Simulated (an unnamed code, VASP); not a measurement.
# What r²SCAN cost for Zn

The system is a crystal of composition Zn. A relaxation of cell and atoms at the r²SCAN level (4 atoms, 14×14×14 k mesh) finished in 77 s in the unnamed code, on 1 thread of an Intel Xeon 6975P-C (Granite Rapids).

Starting cell: 4 atoms, space group I4/mmm, edges of 4.248 Å, angles of 105.4°, 111.5° and 111.5°, 14.70 Å³ per atom. Relaxation of cell and atoms, run with the unnamed code. Further output: fields on a grid. Settings: plane waves to 500 eV with PAW; a 14×14×14 k mesh; no spin polarisation. r²SCAN took 77 s on 1 thread of an Intel Xeon 6975P-C (Granite Rapids). Result: relaxed volume 14.70 Å³/atom, no gap.

Starting cell: 1 atom, space group I4/mmm, edges of 2.807 Å, angles of 101.7°, 101.7° and 126.4°, 15.90 Å³ per atom. Relaxation of cell and atoms, run with VASP 6.6.1. Settings: plane waves to 600 eV with PAW (Zn); a 26×26×26 k mesh; no spin polarisation; PBE. Result: relaxed volume 15.55 Å³/atom, no gap.

The r²SCAN run was launched with `dft run input.yaml --threads 1 --pin off --max-ram 2560MiB --backend cpu --events-out ev --progress --plain --runs-dir out`.

Each time is the wall time of a single run on a host shared with other jobs, which makes it rough. The times of the unnamed code are those of a development build of December 2026. The results hold for the settings shown, and need not be converged.
